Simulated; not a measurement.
# W2Cl: results and run times by method

W2Cl has 3 atoms, and is taken here with a charge of +1 and with spin multiplicity 5, which need not be its ground state. A run at the CCSD(T)/def2-TZVPP level (154 basis functions) took 66 s, on 4 threads of an Arm Neoverse V1, building on an earlier run. Every run below took under five minutes.

Neighbour distances: W–W 2.25 Å, W–Cl 2.20 Å. Single points, computed with an electronic-structure code. Settings: unrestricted; no search from other starts; core potential; started from an earlier run. Each run used 4 threads of an Arm Neoverse V1.

| Method | Basis | Energy (hartree) | Correlation energy (hartree) | Wall time | Notes |
| --- | --- | --- | --- | --- | --- |
| PBE-D4 | def2-TZVP (117 functions) | −593.93468 | – | 2.1 s |  |
| r²SCAN-D4 | def2-TZVP (117 functions) | −594.06993 | – | 6.0 s |  |
| B3LYP-D4 | def2-TZVP (117 functions) | −594.07861 | – | 6.5 s |  |
| r²SCANh-D4 | def2-TZVP (117 functions) | −594.01622 | – | 6.0 s |  |
| ωB97X-V | def2-TZVP (117 functions) | −593.82654 | – | 25 s |  |
| MP2 | def2-TZVP (117 functions) | −592.76481 | −0.78482 | 1.5 s | 5 frozen orbitals |
| RPA@PBE | def2-TZVP (117 functions) | −593.13564 | −1.27770 | 3.4 s | 5 frozen orbitals |
| CCSD(T) | def2-TZVPP (154 functions) | −593.00260 | −1.01691 | 66 s | 5 frozen orbitals |

No ratio to PBE-D4/def2-TZVP is drawn for the higher levels, because of different settings or a start from an earlier run. ⟨S²⟩ of the unrestricted determinant reaches 7.37, against 6.00 for a pure spin state. The T1 diagnostic reaches 0.078, so coupled cluster is less dependable here than usual.

The CCSD(T)/def2-TZVPP run was launched with `dft run in.yaml --threads 4 --pin off --events-out ev --progress --plain --max-ram 3916MiB`.

Each time is the wall time of a single run on a shared host, where other jobs can slow it. The times of the program are those of a development build of December 2026. The results hold for the settings shown, and need not be converged.
